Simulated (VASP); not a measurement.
# Timings for Pb: PBE, r²SCAN and more

The system is a crystal of composition Pb. A relaxation of cell and atoms at the r²SCAN level (1 atom, 18×18×18 k mesh) finished in 62 min in VASP, with 1 MPI rank on a virtual AMD Turin.

Starting cell: 1 atom, space group P6/mmm, edges of 3.391, 3.391 and 3.169 Å, angles of 90°, 90° and 120°, 31.56 Å³ per atom. Relaxations of cell and atoms, computed with VASP 6.6.1. Settings: plane waves to 600 eV with PAW (Pb_d); an 18×18×18 k mesh; no spin polarisation.
- PBE: 5.1 min with 1 MPI rank on an Intel Xeon 6975P-C (Granite Rapids); relaxed volume 33.08 Å³/atom, no gap
- PBEsol: 3.9 min with 1 MPI rank on an Intel Xeon 6975P-C (Granite Rapids); relaxed volume 31.09 Å³/atom, no gap
- r²SCAN: 62 min with 1 MPI rank on a virtual AMD Turin; relaxed volume 32.06 Å³/atom, no gap

No ratio to PBE is drawn for r²SCAN, since the runs differ in hardware and settings. The cell relaxes to 32.06 Å³ per atom with r²SCAN, against 33.08 with PBE. The time of r²SCAN includes a first step with PBE, which took 68 s. A busy host probably lengthened the runs of PBE and r²SCAN.

Each step of the r²SCAN run was launched with `mpirun -np 1 vasp_std > vasp.out`.

Each time is the wall time of a single run on a host shared with other jobs, which makes it rough. The results hold for the settings shown, and need not be converged.
